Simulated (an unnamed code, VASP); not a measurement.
# BaCdCl4: PBEsol and r²SCAN

The system is a crystal of composition BaCdCl4. A relaxation of cell and atoms at the r²SCAN+rVV10 level (6 atoms, 4×6×4 k mesh) took 3.5 min in the unnamed code, on 2 threads of an AMD EPYC 7R13 (Zen 3).

Starting cell: 6 atoms, space group P2/m, edges of 6.536, 4.285 and 6.417 Å, angles of 90°, 91.9° and 90°, 29.93 Å³ per atom. Relaxation of cell and atoms, run with the unnamed code. Settings: plane waves to 500 eV with PAW; a 4×6×4 k mesh; no spin polarisation. r²SCAN+rVV10 took 3.5 min on 2 threads of an AMD EPYC 7R13 (Zen 3). Result: relaxed volume 28.46 Å³/atom, gap 3.35 eV.

The cell is the same as at the start above. Single point with forces and stress, run with VASP 6.6.1. Settings: plane waves to 500 eV with PAW (Ba_sv, Cd, Cl); a 4×6×4 k mesh; no spin polarisation; PBEsol with 1 MPI rank on an AMD EPYC (Zen 5). Result: gap 3.18 eV, pressure 0.4 GPa, largest force 0.066 eV/Å.

The r²SCAN+rVV10 run was launched with `dft run input.yaml --threads 2 --pin off --max-ram 20275MiB --backend cpu --events-out ev --progress --plain --runs-dir out`.

Each time is the wall time of a single run on a shared host, where other jobs can slow it. The unnamed code was a development build of December 2026, and later builds may differ in speed. Gaps are read on the k mesh, which can miss the band edges. The results hold for the settings shown, and need not be converged.
